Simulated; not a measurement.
# What HF and r²SCAN cost for C3H7Na

C3H7Na has 11 atoms, and is taken here as neutral and with spin multiplicity 1. A run at the r²SCAN-D4/def2-SVP level (92 basis functions) needed 2.6 s, on 1 thread of an Arm Neoverse V2. Every run below took under ten seconds.

Neighbour distances: Na–C 2.54 to 2.80 Å, C–C 1.32 to 1.49 Å, Na–H 1.57 Å, C–H 1.08 to 1.09 Å. Single points, computed with an electronic-structure code. Each one ran with 1 thread of an Arm Neoverse V2.
- r²SCAN-D4 (def2-SVP, 92 functions; no search from other starts): 2.6 s; energy −280.48214 hartree
- HF (STO-3G, 31 functions): 0.64 s; energy −275.98211 hartree

No ratio is drawn from the two times, since the runs differ in settings.

The r²SCAN-D4/def2-SVP run was launched with `dft run input.yaml --threads 1 --pin off --max-ram 2610MiB --events-out events.jsonl --progress --plain --runs-dir runs`.

Each time is the wall time of a single run on a host shared with other jobs, which makes it rough. The times of the program are those of a development build of December 2026. Unless noted, its times include a search for a lower state from other starts. Results belong to these settings; their convergence is not shown here.
